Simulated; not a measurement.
# The cost of calculations on La8Al7SbO24

The system is a supercell of composition La8Al7SbO24. A run at the r²SCAN level (40 atoms, 1×1×1 shifted k mesh) finished in 35 s, on 2 threads of an AMD EPYC 7R13 (Zen 3).

Starting cell: 40 atoms, edges of 7.544 Å, angles of 90°, 10.73 Å³ per atom. Relaxation of the atoms, run with an electronic-structure code. Further output: populations. Settings: plane waves to 420 eV with PAW; a 1×1×1 shifted k mesh; no spin polarisation; symmetry off. PBEsol took 29 s on one NVIDIA H100 GPU and 2 threads of an AMD EPYC 7R13 (Zen 3). Result: no gap.

Cell: 40 atoms, edges of 7.544 Å, angles of 90°, 10.73 Å³ per atom. Its atoms' positions may differ from those above. Single point with forces, populations, fields on a grid and analysis of states, computed with an electronic-structure code. Settings: plane waves to 500 eV with PAW; a 1×1×1 shifted k mesh; no spin polarisation; symmetry off. r²SCAN took 35 s on 2 threads of an AMD EPYC 7R13 (Zen 3). Result: no gap, largest force 0.228 eV/Å.

The r²SCAN run was launched with `dft run in.yaml --threads 2 --pin off --max-ram 30400MiB --runs-dir r --events-out ev --progress --plain`.

Each time is the wall time of a single run on a host shared with other jobs, which makes it rough. Other jobs may have used the GPU too. The times of the program are those of a development build of December 2026. The 1×1×1 mesh is coarse, and a denser one would cost more. Results belong to these settings; their convergence is not shown here.
